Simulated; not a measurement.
# Timings for C3H2NaO: HF and r²SCAN

C3H2NaO has 7 atoms, and is taken here as neutral and with spin multiplicity 2. A run at the r²SCAN-D4/def2-SVP level (81 basis functions) finished in 6.0 s, on 2 threads of an Intel Xeon at 2.5 GHz (Skylake/Cascade Lake).

Neighbour distances include: Na–O 2.20 Å, Na–C 2.25 to 2.26 Å, C–O 1.24 Å, C–C 1.39 to 1.53 Å. Single points, run with an electronic-structure code. Settings: unrestricted. Each run used 2 threads of an Intel Xeon at 2.5 GHz (Skylake/Cascade Lake).
- r²SCAN-D4 (def2-SVP, 81 functions; no search from other starts): 6.0 s; energy −352.58095 hartree
- HF (STO-3G, 31 functions): 1.1 s; energy −346.92642 hartree

No ratio is drawn from the two times, since the runs differ in settings.

The r²SCAN-D4/def2-SVP run was launched with `dft run input.yaml --threads 2 --pin off --max-ram 4350MiB --events-out events.jsonl --progress --plain --runs-dir runs`.

Times are wall-clock times, each measured once on a host shared with other jobs, which makes it rough. The times of the program are those of a development build of December 2026. Unless noted, its times include a search for a lower state from other starts. Results belong to these settings; their convergence is not shown here.
